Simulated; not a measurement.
# Be6S5: results and run times by method

Be6S5 has 11 atoms, and is taken here as neutral and with spin multiplicity 1. A run at the CCSD(T)/def2-SVP level (144 basis functions) finished in 38 s, on 4 threads of an Arm Neoverse V1, building on an earlier run. Every run below took under a minute.

Neighbour distances: Be–S 1.90 to 1.92 Å, Be–Be 2.08 Å. Single points, computed with an electronic-structure code. Settings: no search from other starts. Hardware for each run: 4 threads of an Arm Neoverse V1.

| Method | Basis | Energy (hartree) | Correlation energy (hartree) | HOMO–LUMO gap (eV) | Dipole (D) | Wall time | Notes |
| --- | --- | --- | --- | --- | --- | --- | --- |
| PBE-D4 | def2-TZVP (299 functions) | −2078.93086 | – | 3.26 | 0.28 | 6.5 s | started from an earlier run; also forces |
| r²SCAN-D4 | def2-TZVP (299 functions) | −2079.78141 | – | 3.69 | – | 13 s | started from an earlier run |
| HF | STO-3G (75 functions) | −2053.21957 | – | 11.15 | – | 0.80 s |  |
| B3LYP-D4 | def2-TZVP (299 functions) | −2080.10309 | – | 4.79 | – | 11 s | started from an earlier run |
| HSE06-D4 | def2-TZVP (299 functions) | −2079.08471 | – | 4.31 | – | 11 s | started from an earlier run |
| PBE0-D4 | def2-TZVP (299 functions) | −2079.12950 | – | 5.08 | – | 12 s | started from an earlier run |
| MP2 | def2-TZVP (299 functions) | −2077.24014 | −1.20940 | – | – | 10 s | 25 frozen orbitals; started from an earlier run |
| CCSD(T) | def2-SVP (144 functions) | −2076.10130 | −0.86599 | – | – | 38 s | 25 frozen orbitals; started from an earlier run |

No ratio to PBE-D4/def2-TZVP is drawn for the higher levels, since the runs differ in settings.

The CCSD(T)/def2-SVP run was launched with `dft run in.yaml --threads 4 --pin off --events-out ev --progress --plain --max-ram 4787MiB`.

Times are wall-clock times, each measured once on a host shared with other jobs, which makes it rough. The times of the program are those of a development build of December 2026. The results hold for the settings shown, and need not be converged.
